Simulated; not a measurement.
# CH2Se at 12 levels of theory: results, times and hardware

CH2Se has 4 atoms, and is taken here with a charge of +1 and with spin multiplicity 4, which need not be its ground state. A run at the CCSDT(Q)/cc-pVDZ level (51 basis functions) took 65 s, on 1 thread of an AMD EPYC. Every run below took under five minutes.

Neighbour distances: C–Se 1.82 Å, Se–H 1.48 Å, C–H 1.09 Å. Single points, computed with an electronic-structure code. Settings: cc-pVDZ (51 functions); unrestricted. Each one ran with 1 thread of an AMD EPYC.

| Method | Energy (hartree) | Correlation energy (hartree) | Wall time | Notes |
| --- | --- | --- | --- | --- |
| PBE | −2439.89855 | – | 3.1 s |  |
| revPBE | −2440.11253 | – | 2.9 s |  |
| r²SCAN | −2440.28419 | – | 7.5 s | also forces |
| HF | −2438.41215 | – | 1.9 s |  |
| B3LYP | −2440.34853 | – | 4.1 s |  |
| r²SCAN0 | −2440.27627 | – | 7.5 s |  |
| ωB97M-V | −2440.15392 | – | 17 s | also forces |
| B2PLYP | −2439.84443 | – | 4.6 s | 15 frozen orbitals |
| RPA@PBE | −2438.72823 | −0.33940 | 3.8 s | 15 frozen orbitals |
| CCSD(T) | −2438.62472 | −0.21257 | 12 s | 15 frozen orbitals; also forces |
| CCSDT | −2438.62567 | −0.21352 | 59 s | 15 frozen orbitals; no search from other starts |
| CCSDT(Q) | −2438.62595 | −0.21379 | 65 s | 15 frozen orbitals |

No ratio to PBE is drawn for the higher levels, because of different settings or searches for a lower state. CCSDT(Q) lies 1.23 millihartree below CCSD(T).

The CCSDT(Q) run was launched with `dft run in.yaml --threads 1 --pin off --events-out ev --progress --plain --max-ram 2393MiB`.

Each time is the wall time of a single run on a host shared with other jobs, which makes it rough. The program was a development build of December 2026, and later builds may differ in speed. Unless noted, its times include a search for a lower state from other starts. Results belong to these settings; their convergence is not shown here.
